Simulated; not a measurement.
# What PBE0 and CCSD(T) cost for Si2HBr

Si2HBr has 4 atoms, and is taken here as neutral and with spin multiplicity 1. A run at the CCSD(T)/def2-TZVPP level (146 basis functions) took 33 s, on 1 thread of an Intel Xeon Platinum 8259CL (Cascade Lake). Every run below took under a minute.

Neighbour distances: Si–Br 2.52 Å, Si–Si 2.30 Å, Si–H 1.73 Å. Single points, computed with an electronic-structure code. Each one ran with 1 thread of an Intel Xeon Platinum 8259CL (Cascade Lake).

| Method | Basis | Energy (hartree) | Correlation energy (hartree) | HOMO–LUMO gap (eV) | Dipole (D) | Wall time | Notes |
| --- | --- | --- | --- | --- | --- | --- | --- |
| PBE0 | def2-TZVPD (152 functions) | −3153.17965 | – | 3.89 | 1.03 | 11 s | also forces |
| CCSD(T) | def2-TZVPP (146 functions) | −3151.36951 | −0.54271 | – | – | 33 s | 19 frozen orbitals |

No cost ratio is given, since the runs differ in settings.

The CCSD(T)/def2-TZVPP run was launched with `dft run input.yaml --threads 1 --pin off --max-ram 2610MiB --events-out events.jsonl --progress --plain --runs-dir runs`.

Times are wall-clock times, each measured once on a host shared with other jobs, which makes it rough. The times of the program are those of a development build of December 2026. Unless noted, its times include a search for a lower state from other starts. The results hold for the settings shown, and need not be converged.
